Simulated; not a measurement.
# C2HClN2Se at 2 levels of theory: results, times and hardware

C2HClN2Se (SMILES Clc1c[se]nn1) has 7 atoms, and is taken here as neutral and with spin multiplicity 1. A run at the r²SCAN-D4/def2-SVP level (111 basis functions) needed 1.6 s, on 2 threads of an Intel Xeon Platinum 8488C (Sapphire Rapids). Every run below took under ten seconds.

Neighbour distances include: N–Se 1.83 Å, C–Se 1.83 Å, C–Cl 1.70 Å, N–N 1.24 Å. Single points, run with an electronic-structure code. Each one ran with 2 threads of an Intel Xeon Platinum 8488C (Sapphire Rapids).

| Method | Basis | Energy (hartree) | Wall time | Notes |
| --- | --- | --- | --- | --- |
| r²SCAN-D4 | def2-SVP (111 functions) | −3047.30313 | 1.6 s | no search from other starts |
| HF | STO-3G (48 functions) | −3010.93019 | 0.28 s |  |

No ratio is drawn from the two times, since the runs differ in settings.

The r²SCAN-D4/def2-SVP run was launched with `dft run input.yaml --threads 2 --pin off --max-ram 4350MiB --events-out events.jsonl --progress --plain --runs-dir runs`.

Times are wall-clock times, each measured once on a shared host, where other jobs can slow it. The times of the program are those of a development build of December 2026. Unless noted, its times include a search for a lower state from other starts. The results hold for the settings shown, and need not be converged.
